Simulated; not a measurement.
# Timings for GdP: PBE and r²SCAN

The system is a crystal of composition GdP. A relaxation of cell and atoms at the r²SCAN level (2 atoms, 16×16×16 k mesh) finished in 1.7 min, on 1 thread of an Intel Xeon Platinum 8488C (Sapphire Rapids).

Starting cell: 2 atoms, space group Fm-3m, edges of 4.059 Å, angles of 60°, 23.64 Å³ per atom. Relaxations of cell and atoms, computed with an electronic-structure code. Further output: populations. Settings: a 16×16×16 k mesh; spin-polarised.
- PBE (plane waves to 420 eV with PAW): 44 s on 1 thread of an Intel Xeon 6975P-C (Granite Rapids); relaxed volume 23.55 Å³/atom, no gap, net moment 6.99 μB
- r²SCAN (plane waves to 500 eV with PAW): 1.7 min on 1 thread of an Intel Xeon Platinum 8488C (Sapphire Rapids); relaxed volume 23.67 Å³/atom, no gap, net moment 7.00 μB

No ratio is drawn from the two times, since the runs differ in hardware and settings.

The r²SCAN run was launched with `dft run input.yaml --threads 1 --pin off --max-ram 2560MiB --backend cpu --events-out ev --progress --plain --runs-dir out`.

Times are wall-clock times, each measured once on a shared host, where other jobs can slow it. The program was a development build of December 2026, and later builds may differ in speed. With spin, its times can include a search for a lower state. Some runs may not have reached the lowest state. Results belong to these settings; their convergence is not shown here.
